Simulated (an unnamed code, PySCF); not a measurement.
# The cost of calculations on B2F4

B2F4 (SMILES FB(F)B(F)F) has 6 atoms, and is taken here as neutral and with spin multiplicity 1. A run at the CCSD(T)/def2-TZVPP level (186 basis functions) finished in 21 s in the unnamed code, on 4 threads of an Arm Neoverse V1.

Neighbour distances: B–F 1.32 Å, B–B 1.73 Å. Single points, computed with the unnamed code. Hardware for each run: 4 threads of an Arm Neoverse V1.

| Method | Basis | Energy (hartree) | Correlation energy (hartree) | HOMO–LUMO gap (eV) | Wall time | Notes |
| --- | --- | --- | --- | --- | --- | --- |
| BLYP-D4 | def2-TZVPP (186 functions) | −449.46643 | – | 5.19 | 1.1 s |  |
| revPBE-D4 | def2-TZVPP (186 functions) | −449.35330 | – | 5.16 | 1.1 s |  |
| B97M-V | def2-TZVPP (186 functions) | −449.38106 | – | 5.76 | 4.9 s |  |
| r²SCAN-D4 | def2-TZVPP (186 functions) | −449.30873 | – | 5.72 | 2.5 s | also forces |
| HSE06-D4 | def2-TZVPP (186 functions) | −449.03631 | – | 6.95 | 1.5 s |  |
| PBE0-D4 | def2-TZVPP (186 functions) | −449.05532 | – | 7.75 | 1.2 s |  |
| ωB97X-V | def2-TZVPP (186 functions) | −449.35577 | – | 12.59 | 3.9 s |  |
| PBE-QIDH | def2-TZVPP (186 functions) | −449.00165 | – | – | 2.5 s | 6 frozen orbitals |
| MP2 | def2-QZVPP (342 functions) | −448.86529 | −1.27616 | – | 8.0 s | 6 frozen orbitals |
| RPA@PBE | def2-TZVPP (186 functions) | −449.25266 | −1.75523 | – | 2.7 s | 6 frozen orbitals |
| CCSD(T) | def2-TZVPP (186 functions) | −448.77933 | −1.21015 | – | 21 s | 6 frozen orbitals |

With matching settings and hardware, PBE-QIDH/def2-TZVPP took about 2.3 times as long as BLYP-D4/def2-TZVPP, RPA@PBE/def2-TZVPP about 2.4 times and CCSD(T)/def2-TZVPP about 19 times. No ratio to BLYP-D4/def2-TZVPP is drawn for r²SCAN-D4/def2-TZVPP or MP2/def2-QZVPP, since the runs differ in settings.

Another geometry was used too. Neighbour distances: B–F 1.32 Å, B–B 1.72 Å. Single point, run with PySCF 2.14.0. Settings: def2-SVPD (132 functions), G₀W₀@r2SCAN. Result: HOMO–LUMO gap 14.11 eV.

The GW gap is that between quasiparticle levels.

The CCSD(T)/def2-TZVPP run was launched with `dft run in.yaml --threads 4 --pin off --events-out ev --progress --plain --max-ram 10444MiB`.

Each time is the wall time of a single run on a host shared with other jobs, which makes it rough. The unnamed code was a development build of December 2026, and later builds may differ in speed. Unless noted, its times include a search for a lower state from other starts. The results hold for the settings shown, and need not be converged.
